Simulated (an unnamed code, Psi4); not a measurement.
The cost of calculations on BeI2

BeI2 has 3 atoms, and is taken here as neutral and with spin multiplicity 1. A run at the CCSD(T)/def2-TZVPP level (119 basis functions) took 6.5 s in the unnamed code, on 4 threads of an Arm Neoverse V1, building on an earlier run.

Neighbour distances: Be–I 2.17 Å. Single points, run with the unnamed code. Settings: no search from other starts; core potential; started from an earlier run. Each one ran with 4 threads of an Arm Neoverse V1.

Method        Basis                       Energy (hartree)  Correlation energy (hartree)  HOMO–LUMO gap (eV)  Wall time  Notes
BLYP-D4       def2-TZVP (119 functions)   −610.16852        –                             5.09                0.91 s
revPBE-D4     def2-TZVP (119 functions)   −610.36294        –                             5.16                0.81 s
r²SCAN-D4     def2-TZVP (119 functions)   −610.50457        –                             5.76                1.9 s
HF            def2-TZVP (119 functions)   −608.09105        –                             11.80               0.81 s
B3LYP-D4      def2-TZVP (119 functions)   −610.48252        –                             6.57                1.1 s
BHLYP-D4      def2-TZVP (119 functions)   −610.18958        –                             8.77                1.2 s
CAM-B3LYP-D4  def2-TZVP (119 functions)   −610.27582        –                             9.21                1.3 s
PBE-QIDH      def2-TZVP (119 functions)   −609.98209        –                             –                   2.2 s      8 frozen orbitals
MP2           def2-TZVP (119 functions)   −609.14087        −1.04979                      –                   1.0 s      8 frozen orbitals
RPA@PBE       def2-TZVP (119 functions)   −609.40073        −1.33410                      –                   2.1 s      8 frozen orbitals
CCSD(T)       def2-TZVPP (119 functions)  −609.10970        −1.01863                      –                   6.5 s      8 frozen orbitals

No ratio to BLYP-D4/def2-TZVP is drawn for the higher levels, because of different settings or a start from an earlier run.

Another geometry was used too. Neighbour distances: Be–I 2.20 Å. Single points, computed with Psi4 1.11. Settings: core potential. Hardware for each run: 1 thread of an Intel Xeon 6975P-C (Granite Rapids).

Method       Basis                      Energy (hartree)  HOMO–LUMO gap (eV)  Dipole (D)  Notes
XLYP-D3(BJ)  LANL2DZ (25 functions)     −37.60235         5.11                0.01        density fitting; Cartesian functions
TPSSh        def2-TZVP (119 functions)  −610.10416        6.01                0.01        also forces
B2PLYP       def2-SVPD (82 functions)   −609.66882        –                   –           8 frozen orbitals; density fitting for correlation

No ratio to XLYP-D3(BJ)/LANL2DZ is drawn for TPSSh/def2-TZVP or B2PLYP/def2-SVPD, since the runs differ in settings.

The CCSD(T)/def2-TZVPP run was launched with:
    dft run in.yaml --threads 4 --pin off --events-out ev --progress --plain --max-ram 3916MiB

Times are wall-clock times, each measured once on a shared host, where other jobs can slow it. The times of the unnamed code are those of a development build of December 2026. The results hold for the settings shown, and need not be converged.
